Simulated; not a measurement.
# How long does r²SCAN take for In30NO48?

The system is a supercell of composition In30NO48 with a charge of +1 per cell. A run at the r²SCAN level (79 atoms, 1×1×1 k mesh) needed 5.5 s, on one NVIDIA H100 GPU and 4 threads of an AMD EPYC 7R13 (Zen 3). Every run below took under ten seconds.

Cell: 79 atoms, edges of 10.289 Å, angles of 90°, 13.79 Å³ per atom. Single points with forces, run with an electronic-structure code. Settings: a 1×1×1 k mesh; spin-polarised; total moment held. Hardware for each run: one NVIDIA H100 GPU and 4 threads of an AMD EPYC 7R13 (Zen 3).
- PBE (plane waves to 420 eV with PAW (an earlier set); started from an earlier run): 3.6 s; gap 0.07 eV, largest force 0.017 eV/Å, net moment 2.00 μB
- r²SCAN (plane waves to 500 eV with PAW (an earlier set)): 5.5 s; gap 0.11 eV, largest force 0.619 eV/Å, net moment 2.00 μB

No ratio is drawn from the two times, since the runs differ in settings.

Times are wall-clock times, each measured once on a host shared with other jobs, which makes it rough. Other jobs may have used the GPU too. The times of the program are those of a development build of December 2026. With spin, its times can include a search for a lower state. Gaps lie between the cell's highest filled and lowest empty level on the k mesh. Results belong to these settings; their convergence is not shown here.
